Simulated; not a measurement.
CH3BFGa: results and run times by method

CH3BFGa has 7 atoms, and is taken here as neutral and with spin multiplicity 1. A run at the r²SCAN-D4/def2-SVP level (89 basis functions) took 1.6 s, on 2 threads of an Arm Neoverse V1. Every run below took under ten seconds.

Neighbour distances include: Ga–F 2.16 Å, Ga–C 2.27 Å, C–F 1.53 Å, B–C 1.47 Å. Single points, run with an electronic-structure code. Each run used 2 threads of an Arm Neoverse V1.

Method     Basis                    Energy (hartree)  Wall time  Notes
r²SCAN-D4  def2-SVP (89 functions)  −2088.94355       1.6 s      no search from other starts
HF         STO-3G (36 functions)    −2062.33566       0.64 s

No cost ratio is given, since the runs differ in settings.

The r²SCAN-D4/def2-SVP run was launched with:
    dft run input.yaml --threads 2 --pin off --max-ram 4350MiB --events-out events.jsonl --progress --plain --runs-dir runs

Each time is the wall time of a single run on a shared host, where other jobs can slow it. The program was a development build of December 2026, and later builds may differ in speed. Unless noted, its times include a search for a lower state from other starts. The results hold for the settings shown, and need not be converged.
